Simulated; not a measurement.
# The cost of calculations on C6H8

C6H8 (SMILES CC1=CCC=C1) has 14 atoms, and is taken here as neutral and with spin multiplicity 3, which need not be its ground state. A run at the PBE0/def2-SVPD level (184 basis functions) needed 6.6 s, on 2 threads of an AMD EPYC 9R45 (Zen 5).

Neighbour distances: C–C 1.35 to 1.50 Å, C–H 1.09 to 1.11 Å. Single point, computed with an electronic-structure code. Settings: def2-SVPD (184 functions); unrestricted. PBE0 took 6.6 s on 2 threads of an AMD EPYC 9R45 (Zen 5). Result: energy −232.86544 hartree.

Another geometry was used too. Neighbour distances: C–C 1.34 to 1.49 Å, C–H 1.07 to 1.09 Å. Single point, computed with an electronic-structure code. Settings: def2-SVP (124 functions); unrestricted; no search from other starts. r²SCAN-D4 took 2.1 s on 2 threads of an AMD EPYC 9R45 (Zen 5). Result: energy −232.99229 hartree.

The PBE0/def2-SVPD run was launched with `dft run input.yaml --threads 2 --pin off --max-ram 4350MiB --events-out events.jsonl --progress --plain --runs-dir runs`.

Times are wall-clock times, each measured once on a shared host, where other jobs can slow it. The program was a development build of December 2026, and later builds may differ in speed. Unless noted, its times include a search for a lower state from other starts. The results hold for the settings shown, and need not be converged.
